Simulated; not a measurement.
# The cost of calculations on ThRh3

The system is a crystal of composition ThRh3. A run at the HSE06 level (4 atoms, 6×6×6 k mesh) needed 48 s, on 4 threads of an Intel Xeon Platinum 8375C (Ice Lake). Every run below took under a minute.

Cell: 4 atoms, space group Pm-3m, edges of 4.129 Å, angles of 90°, 17.60 Å³ per atom. Single points with forces and stress, computed with an electronic-structure code. Settings: no spin polarisation.

| Method | Basis | k mesh | Gap (eV) | Pressure (GPa) | Wall time | Hardware |
| --- | --- | --- | --- | --- | --- | --- |
| PBE | PAW, 420 eV | 6×6×6 | none | 0.1 | 0.74 s | 4 threads, Intel Xeon Platinum 8375C (Ice Lake) |
| r²SCAN | PAW, 500 eV | 8×8×8 | none | −3.3 | 3.6 s | 4 threads, Arm Neoverse V1 |
| HSE06 | PAW, 420 eV | 6×6×6 | none | −5.2 | 48 s | 4 threads, Intel Xeon Platinum 8375C (Ice Lake) |

No ratio to PBE is drawn for r²SCAN or HSE06, because of different hardware or settings or a very short run.

The HSE06 run was launched with `dft run input.yaml --threads 4 --pin off --max-ram 8192MiB --backend cpu --events-out ev --progress --plain --runs-dir out`.

Each time is the wall time of a single run on a host shared with other jobs, which makes it rough. The times of the program are those of a development build of December 2026. The results hold for the settings shown, and need not be converged.
